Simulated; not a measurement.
ZrInTe3 at 2 levels of theory: results, times and hardware

The system is a crystal of composition ZrInTe3. A run at the r²SCAN level (5 atoms, 12×12×12 k mesh) finished in 1.7 min, on 1 thread of an AMD EPYC 9R45 (Zen 5). Every run below took under five minutes.

Cell: 5 atoms, space group R3m, edges of 11.519 Å, angles of 21°, 34.33 Å³ per atom. Single points with forces and stress, run with an electronic-structure code. Settings: a 12×12×12 k mesh; no spin polarisation. Hardware for each run: 1 thread of an AMD EPYC 9R45 (Zen 5).

Method  Basis        Gap (eV)  Pressure (GPa)  Largest force (eV/Å)  Wall time  Notes
PBE     PAW, 420 eV  none      0.0             0.003                 3.8 min    also bands on a path, DOS, Bader charges, populations and fields on a grid
r²SCAN  PAW, 500 eV  none      −0.6            0.228                 1.7 min

No cost ratio is given, since the runs differ in settings.

The r²SCAN run was launched with:
    dft run input.yaml --threads 1 --pin off --max-ram 2560MiB --backend cpu --events-out ev --progress --plain --runs-dir out

Each time is the wall time of a single run on a host shared with other jobs, which makes it rough. The times of the program are those of a development build of December 2026. Results belong to these settings; their convergence is not shown here.
